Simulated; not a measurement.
# How long does BHLYP take for GeSi4N2H14?

GeSi4N2H14 has 21 atoms, and is taken here with a charge of +1 and with spin multiplicity 2. A run at the BHLYP/def2-SVPD level (286 basis functions) took 17 s, on one NVIDIA H100 GPU and 4 threads of an AMD EPYC 7R13 (Zen 3). Every run below took under a minute.

Neighbour distances: Ge–N 1.84 Å, Si–N 1.73 Å, Ge–H 1.54 Å, Si–H 1.49 Å. Single point with forces, run with an electronic-structure code. Settings: def2-SVPD (286 functions); unrestricted. BHLYP took 17 s on one NVIDIA H100 GPU and 4 threads of an AMD EPYC 7R13 (Zen 3). Result: energy −3351.85839 hartree.

Another geometry was used too. Neighbour distances: Ge–N 1.90 to 1.99 Å, Si–N 1.63 to 1.83 Å, Ge–H 1.53 to 1.65 Å, Si–H 1.34 to 1.63 Å. The geometry need not be a minimum. Single point, computed with an electronic-structure code. Settings: def2-mTZVPP (262 functions); unrestricted. PBE took 17 s on 4 threads of an AMD EPYC 7R13 (Zen 3). Result: energy −3351.57625 hartree.

The BHLYP/def2-SVPD run was launched with `dft run in.yaml --threads 4 --pin off --events-out ev --progress --plain --max-ram 46080MiB --backend cuda --devices 0, --max-vram 37GiB`.

Times are wall-clock times, each measured once on a host shared with other jobs, which makes it rough. Other jobs may have used the GPU too. The times of the program are those of a development build of December 2026. Unless noted, its times include a search for a lower state from other starts. The results hold for the settings shown, and need not be converged.
